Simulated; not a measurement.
# How long does CCSD(T) take for C4H7BCl2?

C4H7BCl2 (SMILES CC(C)=CB(Cl)Cl) has 14 atoms, and is taken here as neutral and with spin multiplicity 1. A run at the CCSD(T)/def2-SVP level (141 basis functions) finished in 20 s, on 4 threads of an Arm Neoverse V2.

Neighbour distances: B–Cl 1.77 Å, C–C 1.36 to 1.50 Å, B–C 1.53 Å, C–H 1.10 Å. Single points, run with an electronic-structure code. Each one ran with 4 threads of an Arm Neoverse V2.
- PBE0 (def2-SVPD, 210 functions; also forces): 5.4 s; energy −1101.04740 hartree, HOMO–LUMO gap 5.70 eV, dipole 3.45 D
- MP2 (def2-TZVPP, 337 functions; 15 frozen orbitals): 7.2 s; energy −1100.54715 hartree, correlation energy −1.14513 hartree
- CCSD(T) (def2-SVP, 141 functions; 15 frozen orbitals): 20 s; energy −1099.90034 hartree, correlation energy −1.00290 hartree

No ratio to PBE0/def2-SVPD is drawn for MP2/def2-TZVPP or CCSD(T)/def2-SVP, since the runs differ in settings.

Another geometry was used too. Neighbour distances: B–Cl 1.73 to 1.74 Å, C–C 1.35 to 1.50 Å, B–C 1.53 Å, C–H 1.09 Å. Single point, computed with an electronic-structure code. Settings: def2-SVP (141 functions); no search from other starts. r²SCAN-D4 took 1.6 s on 4 threads of an Arm Neoverse V2. Result: energy −1101.37946 hartree.

The CCSD(T)/def2-SVP run was launched with `dft run input.yaml --threads 4 --pin off --max-ram 7830MiB --events-out events.jsonl --progress --plain --runs-dir runs`.

Each time is the wall time of a single run on a host shared with other jobs, which makes it rough. The program was a development build of December 2026, and later builds may differ in speed. Unless noted, its times include a search for a lower state from other starts. Results belong to these settings; their convergence is not shown here.
